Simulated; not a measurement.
# What r²SCAN and CCSD(T) cost for C3H10AlNSi

C3H10AlNSi (SMILES C=C(C)[SiH2][NH][AlH2]) has 16 atoms, and is taken here as neutral and with spin multiplicity 1. A run at the CCSD(T)/def2-SVP level (142 basis functions) finished in 23 s, on 4 threads of an Arm Neoverse V1. Every run below took under a minute.

Neighbour distances include: Si–N 1.72 Å, Si–C 1.92 Å, Al–N 1.84 Å, C–C 1.36 to 1.50 Å. Single points, run with an electronic-structure code. Each one ran with 4 threads of an Arm Neoverse V1.
- MP2 (def2-TZVPP, 348 functions; 14 frozen orbitals): 10 s; energy −705.76882 hartree, correlation energy −0.92536 hartree
- CCSD(T) (def2-SVP, 142 functions; 14 frozen orbitals): 23 s; energy −705.30733 hartree, correlation energy −0.84991 hartree

No ratio is drawn from the two times, since the runs differ in settings.

Another geometry was used too. Neighbour distances include: Si–N 1.74 Å, Si–C 1.89 Å, Al–N 1.81 Å, C–C 1.32 to 1.49 Å. Single point, run with an electronic-structure code. Settings: def2-SVP (142 functions); no search from other starts. r²SCAN-D4 took 2.4 s on 4 threads of an Arm Neoverse V1. Result: energy −706.56273 hartree.

The CCSD(T)/def2-SVP run was launched with `dft run input.yaml --threads 4 --pin off --max-ram 7830MiB --events-out events.jsonl --progress --plain --runs-dir runs`.

Times are wall-clock times, each measured once on a shared host, where other jobs can slow it. The times of the program are those of a development build of December 2026. Unless noted, its times include a search for a lower state from other starts. Results belong to these settings; their convergence is not shown here.
